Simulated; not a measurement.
# Timings for CH2BLiZn: r²SCAN, CCSD(T) and more

CH2BLiZn has 6 atoms, and is taken here as neutral and with spin multiplicity 1. A run at the CCSD(T)/def2-TZVP level (136 basis functions) took 34 s, on 2 threads of an Arm Neoverse V1. Every run below took under a minute.

Neighbour distances include: Li–Zn 2.78 Å, B–C 1.33 Å, Li–C 2.02 Å, Li–B 2.34 Å. Single points, run with an electronic-structure code. Each one ran with 2 threads of an Arm Neoverse V1.
- PBE0 (def2-TZVPD, 160 functions; also forces): 4.2 s; energy −1850.68232 hartree, HOMO–LUMO gap 3.76 eV, dipole 4.35 D
- CCSD(T) (def2-TZVP, 136 functions; 7 frozen orbitals): 34 s; energy −1849.86608 hartree, correlation energy −0.94101 hartree

No ratio is drawn from the two times, since the runs differ in settings.

Another geometry was used too. Neighbour distances include: Li–Zn 2.52 Å, B–C 1.35 Å, Li–C 2.01 Å, Li–B 2.49 Å. Single point, computed with an electronic-structure code. Settings: def2-SVP (78 functions); no search from other starts. r²SCAN-D4 took 1.5 s on 2 threads of an Arm Neoverse V1. Result: energy −1850.62615 hartree.

The CCSD(T)/def2-TZVP run was launched with `dft run input.yaml --threads 2 --pin off --max-ram 4350MiB --events-out events.jsonl --progress --plain --runs-dir runs`.

Each time is the wall time of a single run on a shared host, where other jobs can slow it. The times of the program are those of a development build of December 2026. Unless noted, its times include a search for a lower state from other starts. The results hold for the settings shown, and need not be converged.
